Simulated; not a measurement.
What PBE and MP2 cost for C3H9N6Ru

C3H9N6Ru has 19 atoms, and is taken here as neutral and with spin multiplicity 2. A run at the MP2/def2-SVP level (202 basis functions) finished in 12 s, on 4 threads of an Arm Neoverse V1, building on an earlier run.

Neighbour distances include: Ru–N 2.07 Å, Ru–C 2.52 Å, C–N 1.32 Å, N–H 1.01 Å. Single points, run with an electronic-structure code. Settings: unrestricted; no search from other starts. Each one ran with 4 threads of an Arm Neoverse V1.

Method     Basis                      Energy (hartree)  Correlation energy (hartree)  Wall time  Notes
PBE-D4     def2-TZVP (373 functions)  −542.90623        –                             15 s       core potential; started from an earlier run; also forces
r²SCAN-D4  def2-TZVP (373 functions)  −543.18443        –                             27 s       core potential; started from an earlier run
HF         STO-3G (81 functions)      −4837.69793       –                             2.9 s
BHLYP-D4   def2-TZVP (373 functions)  −542.98095        –                             2.4 min    core potential; started from an earlier run
HSE06-D4   def2-TZVP (373 functions)  −542.83423        –                             34 s       core potential; started from an earlier run
PBE0-D4    def2-TZVP (373 functions)  −542.85876        –                             45 s       core potential; started from an earlier run
PBE0-DH    STO-3G (81 functions)      −4841.27672       –                             6.5 s      23 frozen orbitals
MP2        def2-SVP (202 functions)   −541.08196        −1.78246                      12 s       9 frozen orbitals; core potential; started from an earlier run

On like hardware and at like settings, PBE0-DH/STO-3G took about 2.2 times as long as HF/STO-3G. No ratio to HF/STO-3G is drawn for the other higher levels, since the runs differ in settings.

The MP2/def2-SVP run was launched with:
    dft run in.yaml --threads 4 --pin off --events-out ev --progress --plain --max-ram 6963MiB

Each time is the wall time of a single run on a shared host, where other jobs can slow it. The program was a development build of December 2026, and later builds may differ in speed. The results hold for the settings shown, and need not be converged.
